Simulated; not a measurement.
# CHSi2 at 11 levels of theory: results, times and hardware

CHSi2 has 4 atoms, and is taken here as neutral and with spin multiplicity 4, which need not be its ground state. A run at the CCSD/cc-pVDZ level (55 basis functions) needed 7.5 s, on 1 thread of an Intel Xeon at 2.5 GHz. Every run below took under five minutes.

Neighbour distances: Si–Si 2.43 Å, Si–C 1.77 Å, C–H 1.09 Å. Single points, computed with an electronic-structure code. Settings: cc-pVDZ (55 functions); unrestricted. Each run used 1 thread of an Intel Xeon at 2.5 GHz.

| Method | Energy (hartree) | Correlation energy (hartree) | Dipole (D) | Wall time | Notes |
| --- | --- | --- | --- | --- | --- |
| PBE | −617.15124 | – | – | 19 s |  |
| revPBE | −617.37156 | – | – | 13 s |  |
| r²SCAN | −617.41662 | – | 0.66 | 23 s | also forces |
| HF | −616.12433 | – | – | 16 s |  |
| B3LYP | −617.52039 | – | – | 8.5 s |  |
| PBE0 | −617.19895 | – | 0.65 | 13 s | also forces |
| ωB97M-V | −617.42556 | – | 0.59 | 91 s | also forces |
| B2PLYP | −617.19308 | – | – | 26 s | 11 frozen orbitals |
| MP2 | −616.37989 | −0.25556 | – | 19 s | 11 frozen orbitals |
| RPA@PBE | −616.58106 | −0.49314 | – | 20 s | 11 frozen orbitals |
| CCSD | −616.42605 | −0.30172 | – | 7.5 s | 11 frozen orbitals; no search from other starts |

No ratio to PBE is drawn for the higher levels, because of different settings or searches for a lower state. ⟨S²⟩ of the unrestricted determinant reaches 4.07, against 3.75 for a pure spin state. The T1 diagnostic reaches 0.081, so coupled cluster is less dependable here than usual.

The CCSD run was launched with `dft run in.yaml --threads 1 --pin off --events-out ev --progress --plain --max-ram 2393MiB`.

Each time is the wall time of a single run on a shared host, where other jobs can slow it. The program was a development build of December 2026, and later builds may differ in speed. Unless noted, its times include a search for a lower state from other starts. The results hold for the settings shown, and need not be converged.
